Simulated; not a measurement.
What PBE and CCSD(T) cost for GeH3S

GeH3S has 5 atoms, and is taken here with a charge of −1 and with spin multiplicity 1. A run at the CCSD(T)/def2-TZVPPD level (156 basis functions) took 59 s, on 2 threads of an Intel Xeon at 2.5 GHz. Every run below took under a minute.

Neighbour distances: Ge–S 2.12 Å, S–H 1.45 Å. Single points, computed with an electronic-structure code. Settings: def2-TZVPPD (156 functions). Each run used 2 threads of an Intel Xeon at 2.5 GHz.

Method     Energy (hartree)  Correlation energy (hartree)  HOMO–LUMO gap (eV)  Wall time  Notes
PBE-D4     −2476.39651       –                             –                   14 s
r²SCAN-D4  −2476.83475       –                             –                   19 s
B3LYP-D4   −2476.94433       –                             –                   5.5 s
PBE0-D4    −2476.46553       –                             1.96                5.0 s
ωB97M-V    −2476.69997       –                             –                   12 s
CCSD(T)    −2474.98229       −0.54946                      –                   59 s       14 frozen orbitals

At the same numerical settings on the same kind of machine, r²SCAN-D4 took about 1.4 times as long as PBE-D4, ωB97M-V about 0.85 times and CCSD(T) about 4.3 times. A ratio under one can come from fewer iterations or a quieter host. The highest filled level lies above zero in at least one run, where the extra charge is then held only by the finite basis.

The CCSD(T) run was launched with:
    dft run in.yaml --threads 2 --pin off --events-out ev --progress --plain --max-ram 4352MiB

Each time is the wall time of a single run on a host shared with other jobs, which makes it rough. The program was a development build of December 2026, and later builds may differ in speed. Unless noted, its times include a search for a lower state from other starts. Results belong to these settings; their convergence is not shown here.
